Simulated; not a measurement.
# How long does CCSD(T) take for C12H18?

C12H18 (SMILES Cc1c(C)c(C)c(C)c(C)c1C) has 30 atoms, and is taken here as neutral and with spin multiplicity 1. A run at the CCSD(T)/def2-SVP level (258 basis functions) needed 12 s, on one NVIDIA H100 GPU and 4 threads of an AMD EPYC 7R13 (Zen 3). Every run below took under a minute.

Neighbour distances: C–C 1.40 to 1.50 Å, C–H 1.09 to 1.10 Å. Single points, run with an electronic-structure code. Each one ran with one NVIDIA H100 GPU and 4 threads of an AMD EPYC 7R13 (Zen 3).

| Method | Basis | Energy (hartree) | Correlation energy (hartree) | HOMO–LUMO gap (eV) | Wall time | Notes |
| --- | --- | --- | --- | --- | --- | --- |
| LDA | def2-TZVPP (624 functions) | −463.92195 | – | 4.63 | 2.6 s |  |
| BLYP-D4 | def2-TZVPP (624 functions) | −468.10841 | – | 4.66 | 2.5 s |  |
| B97M-V | def2-TZVPP (624 functions) | −468.33443 | – | 5.06 | 4.6 s |  |
| r²SCAN-D4 | def2-TZVPP (624 functions) | −468.02516 | – | 5.01 | 3.1 s | also forces |
| HSE06-D4 | def2-TZVPP (624 functions) | −467.72375 | – | 5.76 | 4.7 s |  |
| PBE0-D4 | def2-TZVPP (624 functions) | −467.75453 | – | 6.52 | 3.9 s |  |
| r²SCANh-D4 | def2-TZVPP (624 functions) | −468.00862 | – | 5.70 | 4.1 s |  |
| PBE-QIDH | def2-TZVPP (624 functions) | −467.66314 | – | – | 7.0 s | 12 frozen orbitals |
| MP2 | def2-TZVPP (624 functions) | −467.08583 | −2.02205 | – | 5.0 s | 12 frozen orbitals |
| RPA@PBE | def2-TZVPP (624 functions) | −468.24190 | −3.28479 | – | 5.5 s | 12 frozen orbitals |
| CCSD(T) | def2-SVP (258 functions) | −466.40698 | −1.84047 | – | 12 s | 12 frozen orbitals |

No ratio to LDA/def2-TZVPP is drawn for the higher levels, because of different settings or a GPU on a shared host.

The CCSD(T)/def2-SVP run was launched with `dft run in.yaml --threads 4 --pin off --events-out ev --progress --plain --max-ram 46080MiB --backend cuda --devices 0, --max-vram 37GiB`.

Times are wall-clock times, each measured once on a shared host, where other jobs can slow it. Other jobs may have used the GPU too. The times of the program are those of a development build of December 2026. Unless noted, its times include a search for a lower state from other starts. Results belong to these settings; their convergence is not shown here.
